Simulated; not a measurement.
# C5H8FO: results and run times by method

C5H8FO (SMILES CCCC(F)C#[O+]) has 15 atoms, and is taken here with a charge of +1 and with spin multiplicity 1. A run at the r²SCAN-D4/def2-SVP level (138 basis functions) needed 1.8 s, on 4 threads of an Arm Neoverse V1. Every run below took under ten seconds.

Neighbour distances: C–F 1.36 Å, C–O 1.12 Å, C–C 1.41 to 1.57 Å, C–H 1.09 to 1.11 Å. Single points, computed with an electronic-structure code. Each run used 4 threads of an Arm Neoverse V1.

| Method | Basis | Energy (hartree) | Wall time | Notes |
| --- | --- | --- | --- | --- |
| r²SCAN-D4 | def2-SVP (138 functions) | −369.60010 | 1.8 s | no search from other starts |
| HF | STO-3G (43 functions) | −363.31059 | 0.16 s |  |

No cost ratio is given, since the runs differ in settings.

The r²SCAN-D4/def2-SVP run was launched with `dft run input.yaml --threads 4 --pin off --max-ram 7830MiB --events-out events.jsonl --progress --plain --runs-dir runs`.

Times are wall-clock times, each measured once on a host shared with other jobs, which makes it rough. The program was a development build of December 2026, and later builds may differ in speed. Unless noted, its times include a search for a lower state from other starts. The results hold for the settings shown, and need not be converged.
